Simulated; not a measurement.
How long does HSE06 take for ZnB32P32?

The system is a supercell of composition ZnB32P32. A run at the HSE06 level (65 atoms, 1×1×1 shifted k mesh) took 30 s, on one NVIDIA H100 GPU and 2 threads of an AMD EPYC 7R13 (Zen 3). Every run below took under a minute.

Cell: 65 atoms, edges of 9.040 Å, angles of 90°, 11.37 Å³ per atom. Single point with forces, populations and analysis of states, run with an electronic-structure code. Settings: plane waves to 420 eV with PAW; a 1×1×1 shifted k mesh; no spin polarisation; symmetry off. HSE06 took 30 s on one NVIDIA H100 GPU and 2 threads of an AMD EPYC 7R13 (Zen 3). Result: largest force 0.106 eV/Å.

At one k point in this cell, the results of HSE06 may be off.

Starting cell: 65 atoms, edges of 9.040 Å, angles of 90°, 11.37 Å³ per atom. Its atoms' positions may differ from those above. Relaxation of the atoms, computed with an electronic-structure code. Further output: populations. Settings: plane waves to 420 eV with PAW; a 1×1×1 shifted k mesh; no spin polarisation; symmetry off. PBEsol took 10 s on one NVIDIA H100 GPU and 2 threads of an AMD EPYC 7R13 (Zen 3). Result: gap 0.23 eV.

The HSE06 run was launched with:
    dft run in.yaml --threads 2 --pin off --max-ram 30400MiB --runs-dir r --events-out ev --progress --plain --backend cuda --devices 0, --max-vram 18GiB

Each time is the wall time of a single run on a shared host, where other jobs can slow it. Other jobs may have used the GPU too. The times of the program are those of a development build of December 2026. Gaps lie between the cell's highest filled and lowest empty level on the k mesh. The results hold for the settings shown, and need not be converged.
